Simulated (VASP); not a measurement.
# Sr2YNbH6 at 2 levels of theory: results, times and hardware

The system is a crystal of composition Sr2YNbH6. A run at the PBE0 level (10 atoms, 2×2×2 k mesh) took 4.0 min in VASP, with 1 MPI rank on an Intel Xeon Platinum 8259CL (Cascade Lake).

Cell: 10 atoms, space group Fm-3m, edges of 5.689 Å, angles of 60°, 13.02 Å³ per atom. Single points with forces and stress, run with VASP 6.6.1. Settings: no spin polarisation. Hardware for each run: 1 MPI rank on an Intel Xeon Platinum 8259CL (Cascade Lake).
- PBE (plane waves to 500 eV with PAW (H, Nb_sv, Sr_sv, Y_sv); 7×7×7 mesh): 2.5 min; gap 0.07 eV, pressure 5.4 GPa, largest force 0.470 eV/Å
- PBE0 (plane waves to 400 eV with PAW (H, Nb_sv, Sr_sv, Y_sv); 2×2×2 mesh; PRECFOCK = Fast; also fields on a grid): 4.0 min; gap 0.71 eV, pressure 3.6 GPa, largest force 0.569 eV/Å

No ratio is drawn from the two times, since the runs differ in settings. The time of PBE0 includes a first step with PBE, which took 26 s.

Each step of the PBE0 run was launched with `mpirun -np 1 vasp_std > vasp.out`.

Times are wall-clock times, each measured once on a shared host, where other jobs can slow it. Gaps are read on the k mesh, which can miss the band edges. The results hold for the settings shown, and need not be converged.
